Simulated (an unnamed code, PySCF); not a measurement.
InH3O3: results and run times by method

InH3O3 has 7 atoms, and is taken here as neutral and with spin multiplicity 1. A run at the CCSD(T)/def2-QZVPP level (336 basis functions) took 6.0 s in the unnamed code, on one NVIDIA H100 GPU and 2 threads of an AMD EPYC 7R13 (Zen 3).

Neighbour distances: In–O 1.98 to 2.00 Å, O–H 0.96 Å. Single points, computed with the unnamed code. Settings: core potential. Each run used 4 threads of an Arm Neoverse V2.

Method     Basis                        Energy (hartree)  Correlation energy (hartree)  HOMO–LUMO gap (eV)  Dipole (D)  Wall time  Notes
PBE-D4     def2-TZVP (161 functions)    −417.53242        –                             3.99                –           1.2 s      no search from other starts; started from an earlier run
r²SCAN-D4  def2-TZVP (161 functions)    −417.72292        –                             4.60                –           2.3 s      no search from other starts; started from an earlier run
HF         def2-mTZVPP (123 functions)  −415.67215        –                             –                   2.78        0.40 s     density fitting; also forces
B3LYP-D4   def2-TZVP (161 functions)    −417.83342        –                             5.96                –           1.6 s      no search from other starts; started from an earlier run
HSE06-D4   def2-TZVP (161 functions)    −417.50762        –                             5.81                –           1.8 s      no search from other starts; started from an earlier run
PBE0-D4    def2-TZVP (161 functions)    −417.51891        –                             6.60                –           1.6 s      no search from other starts; started from an earlier run
B2PLYP     def2-TZVP (161 functions)    −417.40330        –                             –                   –           2.9 s      7 frozen orbitals; no search from other starts; started from an earlier run
MP2        def2-TZVP (161 functions)    −416.69526        −1.01154                      –                   –           1.4 s      7 frozen orbitals; no search from other starts; started from an earlier run
RPA@PBE    def2-TZVP (161 functions)    −417.10282        −1.48801                      –                   –           2.9 s      7 frozen orbitals; no search from other starts; started from an earlier run
CCSD(T)    def2-TZVPP (185 functions)   −416.74088        −1.05202                      –                   –           70 s       7 frozen orbitals; no search from other starts; started from an earlier run

No ratio to PBE-D4/def2-TZVP is drawn for the higher levels, because of different settings or a start from an earlier run.

Another geometry was used too. Neighbour distances: In–O 1.97 Å, O–H 0.96 Å. Single points, run with PySCF 2.14.0. Settings: density fitting; core potential. Hardware for each run: 1 thread of an Intel Xeon at 2.3 GHz.

Method     Basis                       Energy (hartree)  Correlation energy (hartree)  HOMO–LUMO gap (eV)  Notes
PBE-D4     def2-TZVPP (185 functions)  −417.53844        –                             4.16
r²SCAN-D4  def2-TZVPP (185 functions)  −417.73004        –                             4.78
B3LYP-D4   def2-TZVPP (185 functions)  −417.84054        –                             6.14
B2PLYP     def2-TZVPP (185 functions)  −417.41388        –                             –                   7 frozen orbitals
MP2        def2-TZVPP (185 functions)  −416.71360        −1.02093                      –                   7 frozen orbitals
CCSD(T)    def2-SVP (83 functions)     −416.07403        −0.69242                      –                   7 frozen orbitals

No ratio to PBE-D4/def2-TZVPP is drawn for the higher levels, because of different settings or possibly different loads on the hosts. A busy host probably lengthened several of these runs.

Another geometry was used too. Neighbour distances: In–O 1.99 Å, O–H 0.96 Å. Single points, computed with the unnamed code. Settings: core potential.

Method   Basis                       Energy (hartree)  Wall time  Hardware                                                Notes
PBE-D4   def2-TZVPP (185 functions)  −417.53926        0.56 s     8 threads, Intel Xeon Platinum 8488C (Sapphire Rapids)  also forces
CCSD(T)  def2-QZVPP (336 functions)  −416.98484        6.0 s      1 × NVIDIA H100 + 2 threads, AMD EPYC 7R13 (Zen 3)

No cost ratio is given, since the runs differ in hardware and settings.

The CCSD(T)/def2-SVP run was launched with:
    python input.py

Times are wall-clock times, each measured once on a host shared with other jobs, which makes it rough. Other jobs may have used the GPU too. The times of the unnamed code are those of a development build of December 2026. Unless noted, its times include a search for a lower state from other starts. The results hold for the settings shown, and need not be converged.
